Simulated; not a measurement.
# Timings for CH8BSSi: HF and r²SCAN

CH8BSSi (SMILES BC[SH+][SiH3]) has 12 atoms, and is taken here with a charge of +1 and with spin multiplicity 1. A run at the r²SCAN-D4/def2-SVP level (104 basis functions) took 1.7 s, on 2 threads of an Intel Xeon Platinum 8175M (Skylake). Every run below took under ten seconds.

Neighbour distances include: Si–S 2.32 Å, C–S 1.85 Å, B–C 1.56 Å, S–H 1.34 Å. Single points, run with an electronic-structure code. Each run used 2 threads of an Intel Xeon Platinum 8175M (Skylake).

| Method | Basis | Energy (hartree) | Wall time | Notes |
| --- | --- | --- | --- | --- |
| r²SCAN-D4 | def2-SVP (104 functions) | −754.78225 | 1.7 s | no search from other starts |
| HF | STO-3G (36 functions) | −745.04755 | 0.24 s |  |

No cost ratio is given, since the runs differ in settings.

The r²SCAN-D4/def2-SVP run was launched with `dft run input.yaml --threads 2 --pin off --max-ram 4350MiB --events-out events.jsonl --progress --plain --runs-dir runs`.

Times are wall-clock times, each measured once on a host shared with other jobs, which makes it rough. The times of the program are those of a development build of December 2026. Unless noted, its times include a search for a lower state from other starts. Results belong to these settings; their convergence is not shown here.
